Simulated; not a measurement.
# Timings for C3H4F: HF and r²SCAN

C3H4F (SMILES [CH][C]C.[F]) has 8 atoms, and is taken here as neutral and with spin multiplicity 2. A run at the r²SCAN-D4/def2-SVP level (76 basis functions) took 7.8 s, on 1 thread of an AMD EPYC (Zen 3). Every run below took under ten seconds.

Neighbour distances: C–C 1.21 to 1.41 Å, C–H 1.05 to 1.14 Å. No bond of normal length joins C3H4 and F, which come within 1.49 Å. Single points, run with an electronic-structure code. Settings: unrestricted. Each run used 1 thread of an AMD EPYC (Zen 3).
- r²SCAN-D4 (def2-SVP, 76 functions; no search from other starts): 7.8 s; energy −216.10924 hartree
- HF (STO-3G, 24 functions): 5.4 s; energy −212.40976 hartree

No ratio is drawn from the two times, since the runs differ in settings. A busy host probably lengthened the run of HF/STO-3G.

The r²SCAN-D4/def2-SVP run was launched with `dft run input.yaml --threads 1 --pin off --max-ram 2610MiB --events-out events.jsonl --progress --plain --runs-dir runs`.

Each time is the wall time of a single run on a shared host, where other jobs can slow it. The program was a development build of December 2026, and later builds may differ in speed. Unless noted, its times include a search for a lower state from other starts. The results hold for the settings shown, and need not be converged.
